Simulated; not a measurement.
# The cost of calculations on BSi15O31

The system is a supercell of composition BSi15O31 with a charge of −1 per cell. A run at the HSE06 level (47 atoms, 1×1×1 k mesh) needed 11 s, on 8 threads of an Intel Xeon 6975P-C (Granite Rapids), building on an earlier run. Every run below took under a minute.

Cell: 47 atoms, edges of 10.098 Å, angles of 119.6°, 119.6° and 90.7°, 15.59 Å³ per atom. Single points with forces, run with an electronic-structure code. Settings: a 1×1×1 k mesh; no spin polarisation. Each one ran with 8 threads of an Intel Xeon 6975P-C (Granite Rapids).

| Method | Basis | Gap (eV) | Largest force (eV/Å) | Wall time | Notes |
| --- | --- | --- | --- | --- | --- |
| PBE | PAW (an earlier set), 420 eV | 3.32 | 0.031 | 0.76 s | started from an earlier run |
| r²SCAN | PAW (an earlier set), 500 eV | 3.65 | 0.453 | 3.0 s |  |
| HSE06 | PAW (an earlier set), 420 eV | 4.39 | 0.419 | 11 s | started from an earlier run; also populations and analysis of states |

No ratio to PBE is drawn for r²SCAN or HSE06, since the runs differ in settings. From PBE to HSE06 the gap goes from 3.32 to 4.39 eV.

The HSE06 run was launched with `dft run input.yaml --threads 8 --pin off --max-ram 18841MiB --backend cpu --events-out ev --progress --plain --runs-dir out`.

Each time is the wall time of a single run on a shared host, where other jobs can slow it. The program was a development build of December 2026, and later builds may differ in speed. Gaps lie between the cell's highest filled and lowest empty level on the k mesh. The 1×1×1 mesh is coarse, and a denser one would cost more. The results hold for the settings shown, and need not be converged.
